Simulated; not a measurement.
# The cost of calculations on CH5OSi

CH5OSi has 8 atoms, and is taken here as neutral and with spin multiplicity 2. A run at the CCSD(T)/def2-TZVPP level (174 basis functions) took 52 s, on 4 threads of an Arm Neoverse V1. Every run below took under a minute.

Neighbour distances: Si–O 1.66 Å, C–O 1.35 Å, Si–H 1.48 to 1.49 Å, C–H 1.08 to 1.09 Å. Single points, computed with an electronic-structure code. Settings: unrestricted. Hardware for each run: 4 threads of an Arm Neoverse V1.

| Method | Basis | Energy (hartree) | Correlation energy (hartree) | Wall time | Notes |
| --- | --- | --- | --- | --- | --- |
| BLYP-D4 | def2-TZVPP (174 functions) | −405.81575 | – | 1.4 s |  |
| PBE-D4 | def2-TZVPP (174 functions) | −405.55404 | – | 1.4 s |  |
| B97M-V | def2-TZVPP (174 functions) | −405.74415 | – | 6.0 s |  |
| r²SCAN-D4 | def2-TZVPP (174 functions) | −405.75736 | – | 3.0 s |  |
| HF | STO-3G (24 functions) | −399.71454 | – | 0.10 s |  |
| B3LYP-D4 | def2-TZVPP (174 functions) | −405.88117 | – | 1.9 s |  |
| PBE0-D4 | def2-TZVPP (174 functions) | −405.59170 | – | 1.8 s |  |
| ωB97M-V | def2-TZVPP (174 functions) | −405.76836 | – | 5.5 s |  |
| B2PLYP | def2-TZVPP (174 functions) | −405.63591 | – | 2.8 s | 7 frozen orbitals |
| MP2 | def2-QZVPP (334 functions) | −405.17664 | −0.54632 | 8.0 s | 7 frozen orbitals |
| RPA@PBE | def2-TZVPP (174 functions) | −405.45613 | −0.88366 | 2.6 s | 7 frozen orbitals |
| CCSD(T) | def2-TZVPP (174 functions) | −405.17844 | −0.56335 | 52 s | 7 frozen orbitals |

No ratio to PBE-D4/def2-TZVPP is drawn for the higher levels, because of different settings or searches for a lower state.

The CCSD(T)/def2-TZVPP run was launched with `dft run in.yaml --threads 4 --pin off --events-out ev --progress --plain --max-ram 9574MiB`.

Times are wall-clock times, each measured once on a host shared with other jobs, which makes it rough. The times of the program are those of a development build of December 2026. Unless noted, its times include a search for a lower state from other starts. Results belong to these settings; their convergence is not shown here.
